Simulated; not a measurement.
# What r²SCAN and CCSD(T) cost for CH10O2Si3

CH10O2Si3 (SMILES CO[SiH](O)[SiH2][SiH3]) has 16 atoms, and is taken here as neutral and with spin multiplicity 1. A run at the CCSD(T)/def2-SVP level (146 basis functions) took 39 s, on 2 threads of an Arm Neoverse V2. Every run below took under a minute.

Neighbour distances include: Si–Si 2.35 Å, Si–O 1.67 Å, C–O 1.41 Å, Si–H 1.49 to 1.50 Å. Single points, run with an electronic-structure code. Each one ran with 2 threads of an Arm Neoverse V2.

| Method | Basis | Energy (hartree) | Correlation energy (hartree) | Wall time | Notes |
| --- | --- | --- | --- | --- | --- |
| MP2 | def2-TZVPP (359 functions) | −1061.43862 | −1.02709 | 16 s | 18 frozen orbitals |
| CCSD(T) | def2-SVP (146 functions) | −1060.77466 | −0.91432 | 39 s | 18 frozen orbitals |

No cost ratio is given, since the runs differ in settings.

Another geometry was used too. Neighbour distances include: Si–Si 2.29 to 2.32 Å, Si–O 1.63 to 1.64 Å, C–O 1.39 Å, Si–H 1.46 to 1.48 Å. Single point, computed with an electronic-structure code. Settings: def2-SVP (146 functions); no search from other starts. r²SCAN-D4 took 3.6 s on 2 threads of an Arm Neoverse V2. Result: energy −1062.50145 hartree, HOMO–LUMO gap 6.04 eV.

The CCSD(T)/def2-SVP run was launched with `dft run input.yaml --threads 2 --pin off --max-ram 5220MiB --events-out events.jsonl --progress --plain --runs-dir runs`.

Times are wall-clock times, each measured once on a shared host, where other jobs can slow it. The times of the program are those of a development build of December 2026. Unless noted, its times include a search for a lower state from other starts. Results belong to these settings; their convergence is not shown here.
